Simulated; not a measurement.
# Timings for Co4Si5: PBE, PBE0 and more

Co4Si5 has 9 atoms, and is taken here as neutral and with spin multiplicity 9, which need not be its ground state. A run at the PBE0-D4/def2-SVP level (214 basis functions) finished in 5.8 min, on 4 threads of an Arm Neoverse V1, building on an earlier run. Every run below took under ten minutes.

Neighbour distances: Co–Co 2.25 to 2.55 Å, Co–Si 2.21 to 2.65 Å, Si–Si 2.40 to 2.55 Å. Single points, run with an electronic-structure code. Settings: def2-SVP (214 functions); unrestricted; no search from other starts; started from an earlier run. Each run used 4 threads of an Arm Neoverse V1.
- PBE-D4 (also forces): 29 s; energy −6975.91129 hartree, dipole 1.70 D
- r²SCAN-D4: 2.9 min; energy −6977.32511 hartree
- PBE0-D4: 5.8 min; energy −6975.86877 hartree

No ratio to PBE-D4 is drawn for r²SCAN-D4 or PBE0-D4, since the runs differ in settings. ⟨S²⟩ of the unrestricted determinant reaches 20.59, against 20.00 for a pure spin state.

The PBE0-D4 run was launched with `dft run in.yaml --threads 4 --pin off --events-out ev --progress --plain --max-ram 6963MiB`.

Each time is the wall time of a single run on a host shared with other jobs, which makes it rough. The program was a development build of December 2026, and later builds may differ in speed. The results hold for the settings shown, and need not be converged.
